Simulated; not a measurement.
# Timings for ZrH4O2F2: PBE and B3LYP

ZrH4O2F2 has 9 atoms, and is taken here as neutral and with spin multiplicity 1. A geometry optimisation at the B3LYP-D4/def2-SVP level (107 basis functions) took 34 s, on 2 threads of an Arm Neoverse V1. Every run below took under a minute.

Neighbour distances at the start: Zr–F 1.91 to 1.92 Å, Zr–O 1.92 to 2.02 Å, O–H 0.96 Å, H–H 0.72 Å. No bond of normal length joins ZrH2O2F2 and H2, which come within 2.22 Å. Geometry optimisation, run with an electronic-structure code. Settings: def2-SVP (107 functions); core potential. B3LYP-D4 took 34 s on 2 threads of an Arm Neoverse V1. Result: energy −399.62328 hartree, dipole 3.48 D.

Neighbour distances at the start: Zr–F 1.92 Å, Zr–O 1.92 to 2.02 Å, O–H 0.97 Å, H–H 0.72 Å. No bond of normal length joins ZrH2O2F2 and H2, which come within 2.22 Å. Geometry optimisation, run with an electronic-structure code. Settings: def2-SVP (107 functions); core potential. PBE-D4 took 29 s on 2 threads of an Arm Neoverse V2. Result: energy −399.26378 hartree, dipole 3.32 D.

The B3LYP-D4 run was launched with `dft run input.yaml --threads 2 --pin off --max-ram 3072MiB --backend cpu --events-out ev --progress --plain --runs-dir out`.

Each time is the wall time of a single run on a shared host, where other jobs can slow it. The program was a development build of December 2026, and later builds may differ in speed. Unless noted, its times include a search for a lower state from other starts. Results belong to these settings; their convergence is not shown here.
